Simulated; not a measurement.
# C2H6ClGaO: results and run times by method

C2H6ClGaO (SMILES [CH3][Ga]([Cl])[CH2]O) has 11 atoms, and is taken here as neutral and with spin multiplicity 1. A run at the CCSD(T)/def2-SVP level (122 basis functions) took 17 s, on 2 threads of an Intel Xeon Platinum 8488C (Sapphire Rapids).

Neighbour distances include: Ga–Cl 2.20 Å, Ga–C 1.95 to 1.98 Å, C–O 1.40 Å, O–H 0.97 Å. Single points, run with an electronic-structure code. Each run used 2 threads of an Intel Xeon Platinum 8488C (Sapphire Rapids).
- PBE0 (def2-SVPD, 176 functions; also forces): 7.2 s; energy −2539.08620 hartree, HOMO–LUMO gap 6.15 eV, dipole 3.43 D
- MP2 (def2-TZVPP, 267 functions; 17 frozen orbitals): 10 s; energy −2537.97477 hartree, correlation energy −1.00972 hartree
- CCSD(T) (def2-SVP, 122 functions; 17 frozen orbitals): 17 s; energy −2537.25532 hartree, correlation energy −0.87795 hartree

No ratio to PBE0/def2-SVPD is drawn for MP2/def2-TZVPP or CCSD(T)/def2-SVP, since the runs differ in settings.

Another geometry was used too. Neighbour distances include: Ga–Cl 2.11 Å, Ga–C 2.06 to 2.10 Å, C–O 1.42 Å, O–H 0.97 Å. Single point, computed with an electronic-structure code. Settings: def2-SVP (122 functions); no search from other starts. r²SCAN-D4 took 1.7 s on 2 threads of an Intel Xeon Platinum 8488C (Sapphire Rapids). Result: energy −2539.51113 hartree, HOMO–LUMO gap 4.08 eV.

The CCSD(T)/def2-SVP run was launched with `dft run input.yaml --threads 2 --pin off --max-ram 5220MiB --events-out events.jsonl --progress --plain --runs-dir runs`.

Times are wall-clock times, each measured once on a host shared with other jobs, which makes it rough. The times of the program are those of a development build of December 2026. Unless noted, its times include a search for a lower state from other starts. Results belong to these settings; their convergence is not shown here.
